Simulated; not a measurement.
Timings for C4H4Mg: r²SCAN, CCSD(T) and more

C4H4Mg has 9 atoms, and is taken here as neutral and with spin multiplicity 1. A run at the CCSD(T)/def2-SVP level (94 basis functions) took 35 s, on 1 thread of an Intel Xeon at 2.5 GHz (Skylake/Cascade Lake). Every run below took under a minute.

Neighbour distances: Mg–C 2.24 to 2.60 Å, C–C 1.29 to 1.42 Å, C–H 1.10 to 1.11 Å. Single points, computed with an electronic-structure code. Each one ran with 1 thread of an Intel Xeon at 2.5 GHz (Skylake/Cascade Lake).

Method   Basis                       Energy (hartree)  Correlation energy (hartree)  Wall time  Notes
MP2      def2-TZVPP (212 functions)  −354.18777        −0.86149                      30 s       5 frozen orbitals
CCSD(T)  def2-SVP (94 functions)     −353.72639        −0.64569                      35 s       5 frozen orbitals

No cost ratio is given, since the runs differ in settings.

Another geometry was used too. Neighbour distances: Mg–C 2.25 to 2.65 Å, C–C 1.25 to 1.39 Å, C–H 1.07 to 1.09 Å. Single point, run with an electronic-structure code. Settings: def2-SVP (94 functions); no search from other starts. r²SCAN-D4 took 6.3 s on 1 thread of an Intel Xeon at 2.5 GHz (Skylake/Cascade Lake). Result: energy −354.48888 hartree.

The CCSD(T)/def2-SVP run was launched with:
    dft run input.yaml --threads 1 --pin off --max-ram 2610MiB --events-out events.jsonl --progress --plain --runs-dir runs

Times are wall-clock times, each measured once on a shared host, where other jobs can slow it. The times of the program are those of a development build of December 2026. Unless noted, its times include a search for a lower state from other starts. Results belong to these settings; their convergence is not shown here.
